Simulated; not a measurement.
# What PBE and PBE0 cost for C3H9Cl3OSiSn

C3H9Cl3OSiSn has 18 atoms, and is taken here as neutral and with spin multiplicity 3, which need not be its ground state. A run at the PBE0-D4/def2-TZVP level (376 basis functions) needed 75 s, on 4 threads of an Arm Neoverse V2.

Neighbour distances include: Sn–Cl 2.33 to 2.34 Å, Sn–O 1.94 Å, Si–O 1.70 Å, Si–C 1.87 Å. Single points, computed with an electronic-structure code. Settings: def2-TZVP (376 functions); unrestricted; no search from other starts; core potential. Hardware for each run: 4 threads of an Arm Neoverse V2.

| Method | Energy (hartree) | Wall time | Notes |
| --- | --- | --- | --- |
| PBE-D4 | −2078.64923 | 44 s | started from an earlier run |
| r²SCAN-D4 | −2079.45158 | 1.8 min | started from an earlier run |
| PBE0-D4 | −2078.79141 | 75 s |  |

No ratio to PBE-D4 is drawn for r²SCAN-D4 or PBE0-D4, because of different settings or a start from an earlier run.

The PBE0-D4 run was launched with `dft run in.yaml --threads 4 --pin off --events-out ev --progress --plain --max-ram 6963MiB`.

Times are wall-clock times, each measured once on a host shared with other jobs, which makes it rough. The times of the program are those of a development build of December 2026. The results hold for the settings shown, and need not be converged.
